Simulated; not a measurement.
# CH6BFOSi at 8 levels of theory: results, times and hardware

CH6BFOSi (SMILES OC([SiH3])BF) has 11 atoms, and is taken here as neutral and with spin multiplicity 1. A run at the CCSD(T)/def2-TZVPP level (250 basis functions) took 2.2 min, on 4 threads of an Arm Neoverse V1. Every run below took under five minutes.

Neighbour distances include: Si–C 1.91 Å, C–O 1.42 Å, B–F 1.32 Å, B–C 1.55 Å. Single points, run with an electronic-structure code. Each one ran with 4 threads of an Arm Neoverse V1.

| Method | Basis | Energy (hartree) | Correlation energy (hartree) | HOMO–LUMO gap (eV) | Dipole (D) | Wall time | Notes |
| --- | --- | --- | --- | --- | --- | --- | --- |
| PBE-D4 | def2-TZVPP (250 functions) | −530.84704 | – | 4.69 | 2.39 | 2.3 s | also forces |
| r²SCAN-D4 | def2-TZVPP (250 functions) | −531.12175 | – | 5.33 | 2.47 | 4.1 s | also forces |
| PBE0-D4 | def2-TZVPP (250 functions) | −530.88904 | – | 7.11 | – | 2.6 s |  |
| ωB97M-V | def2-TZVPP (250 functions) | −531.16048 | – | 11.32 | 2.50 | 10 s | also forces |
| ωB97X-V | def2-TZVPP (250 functions) | −531.14764 | – | 11.66 | – | 7.0 s |  |
| B2PLYP | def2-TZVPP (250 functions) | −530.98147 | – | – | – | 4.5 s | 9 frozen orbitals |
| MP2 | def2-QZVPP (478 functions) | −530.40477 | −0.95542 | – | – | 20 s | 9 frozen orbitals |
| CCSD(T) | def2-TZVPP (250 functions) | −530.38750 | −0.95832 | – | – | 2.2 min | 9 frozen orbitals |

At the same numerical settings on the same kind of machine, r²SCAN-D4/def2-TZVPP took about 1.8 times as long as PBE-D4/def2-TZVPP, and ωB97M-V/def2-TZVPP about 4.3 times. No ratio to PBE-D4/def2-TZVPP is drawn for the other higher levels, since the runs differ in settings.

The CCSD(T)/def2-TZVPP run was launched with `dft run in.yaml --threads 4 --pin off --events-out ev --progress --plain --max-ram 10444MiB`.

Times are wall-clock times, each measured once on a host shared with other jobs, which makes it rough. The program was a development build of December 2026, and later builds may differ in speed. Unless noted, its times include a search for a lower state from other starts. Results belong to these settings; their convergence is not shown here.
